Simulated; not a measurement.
# Timings for BCl4: PBE, PBE0 and more

BCl4 has 5 atoms, and is taken here as neutral and with spin multiplicity 2. A run at the PBE0-D4/def2-TZVPD level (221 basis functions) needed 20 s, on 4 threads of an Arm Neoverse V2, building on an earlier run. Every run below took under a minute.

Neighbour distances: B–Cl 1.88 Å. Single points, run with an electronic-structure code. Settings: def2-TZVPD (221 functions); unrestricted; no search from other starts; started from an earlier run. Each one ran with 4 threads of an Arm Neoverse V2.
- PBE-D4: 6.5 s; energy −1865.00600 hartree
- r²SCAN-D4: 29 s; energy −1865.64418 hartree
- PBE0-D4: 20 s; energy −1865.13493 hartree

No ratio to PBE-D4 is drawn for r²SCAN-D4 or PBE0-D4, because of a start from an earlier run.

The PBE0-D4 run was launched with `dft run in.yaml --threads 4 --pin off --events-out ev --progress --plain --max-ram 3916MiB`.

Times are wall-clock times, each measured once on a shared host, where other jobs can slow it. The program was a development build of December 2026, and later builds may differ in speed. Results belong to these settings; their convergence is not shown here.
